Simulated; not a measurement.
# The cost of calculations on TlI

The system is a crystal of composition TlI. A run at the HSE06 level (2 atoms, 4×4×4 k mesh) needed 5.1 min, on 1 thread of an Intel Xeon 6975P-C (Granite Rapids).

Cell: 2 atoms, space group I-4m2, edges of 5.571 Å, angles of 118.3°, 118.3° and 92.9°, 62.59 Å³ per atom. Single points, run with an electronic-structure code. Settings: no spin polarisation. Hardware for each run: 1 thread of an Intel Xeon 6975P-C (Granite Rapids).
- PBE (plane waves to 420 eV with PAW; 4×4×4 mesh; also forces and stress): 1.4 s; gap 2.60 eV, pressure 0.0 GPa
- r²SCAN (plane waves to 500 eV with PAW; 6×6×6 mesh; started from an earlier run; also analysis of states): 7.7 s; gap 2.96 eV
- HSE06 (plane waves to 420 eV with PAW; 4×4×4 mesh; also forces, stress, bands on a path, DOS and populations): 5.1 min; gap 3.29 eV, pressure 0.0 GPa

No ratio to PBE is drawn for r²SCAN or HSE06, since the runs differ in settings. From PBE to HSE06 the gap goes from 2.60 to 3.29 eV.

The HSE06 run was launched with `dft run input.yaml --threads 1 --pin off --max-ram 3072MiB --backend cpu --events-out ev --progress --plain --runs-dir out`.

Times are wall-clock times, each measured once on a host shared with other jobs, which makes it rough. The program was a development build of December 2026, and later builds may differ in speed. Gaps are read on the k mesh, which can miss the band edges. Results belong to these settings; their convergence is not shown here.
